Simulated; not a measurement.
# What PBE and RPA@PBE cost for Nb4O10

Nb4O10 has 14 atoms, and is taken here as neutral and with spin multiplicity 1. A run at the RPA@PBE/def2-SVP level (264 basis functions) took 18 s, on 4 threads of an Intel Xeon 6975P-C (Granite Rapids), building on an earlier run. Every run below took under a minute.

Neighbour distances: Nb–Nb 3.38 Å, Nb–O 1.72 to 1.94 Å. Single points, computed with an electronic-structure code. Settings: no search from other starts. Each run used 4 threads of an Intel Xeon 6975P-C (Granite Rapids).
- PBE-D4 (def2-SVP, 264 functions; core potential; started from an earlier run): 7.5 s; energy −979.89262 hartree, HOMO–LUMO gap 3.31 eV
- r²SCAN-D4 (def2-TZVP, 470 functions; core potential; started from an earlier run): 20 s; energy −981.24620 hartree, HOMO–LUMO gap 3.73 eV
- HF (STO-3G, 158 functions): 6.5 s; energy −15603.64479 hartree, HOMO–LUMO gap 12.15 eV
- PBE0-D4 (def2-SVP, 264 functions; core potential; started from an earlier run): 13 s; energy −979.62124 hartree, HOMO–LUMO gap 5.59 eV
- MP2 (def2-SVP, 264 functions; 10 frozen orbitals; core potential; started from an earlier run): 13 s; energy −977.48468 hartree, correlation energy −3.28443 hartree
- RPA@PBE (def2-SVP, 264 functions; 10 frozen orbitals; core potential; started from an earlier run): 18 s; energy −978.44685 hartree, correlation energy −4.52727 hartree

No ratio to PBE-D4/def2-SVP is drawn for the higher levels, because of different settings or a start from an earlier run.

The RPA@PBE/def2-SVP run was launched with `dft run in.yaml --threads 4 --pin off --events-out ev --progress --plain --max-ram 6963MiB`.

Times are wall-clock times, each measured once on a shared host, where other jobs can slow it. The times of the program are those of a development build of December 2026. The results hold for the settings shown, and need not be converged.
